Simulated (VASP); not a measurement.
Timings for Mg2C3: PBE and r²SCAN

The system is a crystal of composition Mg2C3. A run at the r²SCAN level (10 atoms, 8×8×8 k mesh) took 42 min in VASP, with 1 MPI rank on an Intel Xeon.

Cell: 10 atoms, space group Fdd2, edges of 6.871, 5.546 and 8.459 Å, angles of 54°, 40.8° and 85.2°, 12.47 Å³ per atom. Single points with forces and stress, computed with VASP 6.6.1. Settings: an 8×8×8 k mesh; no spin polarisation.

Method  Basis                Gap (eV)  Pressure (GPa)  Largest force (eV/Å)  Wall time  Hardware                                 Notes
PBE     PAW (C, Mg), 600 eV  1.40      −0.2            0.055                 7.5 min    1 MPI rank, Intel Xeon (Emerald Rapids)  also fields on a grid
r²SCAN  PAW (C, Mg), 660 eV  1.66      −2.7            0.202                 42 min     1 MPI rank, Intel Xeon

No cost ratio is given, since the runs differ in hardware and settings. The time of r²SCAN includes a first step with PBE, which took 9.8 min.

Each step of the r²SCAN run was launched with:
    mpirun -np 1 vasp_std > vasp.out

Each time is the wall time of a single run on a host shared with other jobs, which makes it rough. Gaps are read on the k mesh, which can miss the band edges. Results belong to these settings; their convergence is not shown here.
